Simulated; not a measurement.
# How long does CCSD(T) take for BNHO3Cl?

BNHO3Cl (SMILES O=BO.O=NCl) has 7 atoms, and is taken here as neutral and with spin multiplicity 1. A run at the CCSD(T)/def2-SVP level (93 basis functions) needed 25 s, on 1 thread of an Intel Xeon at 2.5 GHz (Skylake/Cascade Lake).

Neighbour distances: N–Cl 1.79 Å, N–O 1.16 Å, B–O 1.21 to 1.32 Å, O–H 0.96 Å. No bond of normal length joins BHO2 and NOCl, which come within 2.78 Å. Single points, computed with an electronic-structure code. Settings: def2-SVP (93 functions). Each run used 1 thread of an Intel Xeon at 2.5 GHz (Skylake/Cascade Lake).

| Method | Energy (hartree) | Correlation energy (hartree) | Wall time | Notes |
| --- | --- | --- | --- | --- |
| RPBE | −765.64627 | – | 2.9 s |  |
| SVWN5 | −761.91392 | – | 1.6 s |  |
| B97M-V | −765.48616 | – | 11 s |  |
| HF | −763.37772 | – | 2.3 s |  |
| B3LYP | −765.69900 | – | 4.8 s |  |
| BHLYP-D4 | −765.51482 | – | 5.1 s |  |
| r²SCAN0 | −765.43469 | – | 7.8 s |  |
| MP2 | −764.31590 | −0.93818 | 3.9 s | 10 frozen orbitals |
| RPA@PBE | −764.72080 | −1.41206 | 6.9 s | 10 frozen orbitals |
| CCSD(T) | −764.36802 | −0.99030 | 25 s | 10 frozen orbitals |

On like hardware and at like settings, B97M-V took about 3.9 times as long as RPBE, B3LYP about 1.7 times and MP2 about 1.4 times. No ratio to RPBE is drawn for RPA@PBE or CCSD(T), because of different settings or searches for a lower state. MP2 gives 95 % of the correlation energy of CCSD(T).

The CCSD(T) run was launched with `dft run job.yaml --threads 1 --pin off --max-ram 2610MiB --events-out events.jsonl --progress --plain --runs-dir runs`.

Times are wall-clock times, each measured once on a shared host, where other jobs can slow it. The times of the program are those of a development build of December 2026. Unless noted, its times include a search for a lower state from other starts. Results belong to these settings; their convergence is not shown here.
